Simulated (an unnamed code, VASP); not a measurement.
# How long does HSE06 take for RbSrCl3?

The system is a crystal of composition RbSrCl3. A run at the HSE06 level (5 atoms, 4×4×4 k mesh) took 33 s in the unnamed code, on 4 threads of an Arm Neoverse V2.

Cell: 5 atoms, space group Pm-3m, edges of 5.646 Å, angles of 90°, 35.99 Å³ per atom. Single points with forces, stress and bands on a path, computed with the unnamed code. Settings: a 4×4×4 k mesh; no spin polarisation. Hardware for each run: 4 threads of an Arm Neoverse V2.

| Method | Basis | Gap (eV) | Pressure (GPa) | Wall time | Notes |
| --- | --- | --- | --- | --- | --- |
| LDA | PAW, 420 eV | 4.27 | −1.8 | 1.0 s | also fields on a grid |
| PBE | PAW, 420 eV | 4.68 | 0.6 | 0.97 s |  |
| r²SCAN | PAW, 500 eV | 5.37 | 0.0 | 2.6 s | also fields on a grid |
| HSE06 | PAW, 420 eV | 5.95 | 0.3 | 33 s | also fields on a grid |
| PBE0 | PAW, 420 eV | 6.69 | 0.3 | 37 s |  |

No ratio to PBE is drawn for r²SCAN, HSE06 or PBE0, since the runs differ in settings. From PBE to HSE06 the gap goes from 4.68 to 5.95 eV.

Starting cell: 5 atoms, space group Pm-3m, edges of 5.696 Å, angles of 90°, 36.97 Å³ per atom. Relaxations of cell and atoms, run with VASP 6.6.1. Settings: no spin polarisation.

| Method | Basis | k mesh | Relaxed volume (Å³/atom) | Gap (eV) | Hardware |
| --- | --- | --- | --- | --- | --- |
| PBEsol | PAW (Cl, Rb_sv, Sr_sv), 500 eV | 4×4×4 | 35.17 | 4.62 | 1 MPI rank, Intel Xeon |
| r²SCAN | PAW (Cl, Rb_sv, Sr_sv), 550 eV | 3×3×3 | 36.14 | 5.48 | 1 MPI rank, Intel Xeon Platinum 8488C (Sapphire Rapids) |

The HSE06 run was launched with `dft run input.yaml --threads 4 --pin off --max-ram 4608MiB --backend cpu --events-out ev --progress --plain --runs-dir out`.

Each time is the wall time of a single run on a host shared with other jobs, which makes it rough. The times of the unnamed code are those of a development build of December 2026. Gaps are read on the k mesh, which can miss the band edges. Results belong to these settings; their convergence is not shown here.
